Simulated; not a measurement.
# How long does PBE0 take for C60H42?

C60H42 has 102 atoms, and is taken here with a charge of −1 and with spin multiplicity 2. A run at the PBE0-D4/def2-TZVP level (2112 basis functions) needed 35 s, on one NVIDIA H100 GPU and 11 threads of an AMD EPYC 7R13 (Zen 3). Every run below took under a minute.

Neighbour distances: C–C 1.39 to 1.48 Å, C–H 1.09 Å. Single points, computed with an electronic-structure code. Settings: def2-TZVP (2112 functions); unrestricted; no search from other starts; density fitting. Each run used one NVIDIA H100 GPU and 11 threads of an AMD EPYC 7R13 (Zen 3).
- PBE-D4 (started from an earlier run): 19 s; energy −2309.78492 hartree
- revPBE-D4 (started from an earlier run): 19 s; energy −2312.43340 hartree
- PBE0-D4: 35 s; energy −2309.96186 hartree

No ratio to PBE-D4 is drawn for PBE0-D4, since the runs differ in settings.

The PBE0-D4 run was launched with `dft run in.yaml --threads 11 --pin off --events-out ev --progress --plain --max-ram 166912MiB --backend cuda --devices 0, --max-vram 75GiB`.

Each time is the wall time of a single run on a shared host, where other jobs can slow it. The times of the program are those of a development build of December 2026. Results belong to these settings; their convergence is not shown here.
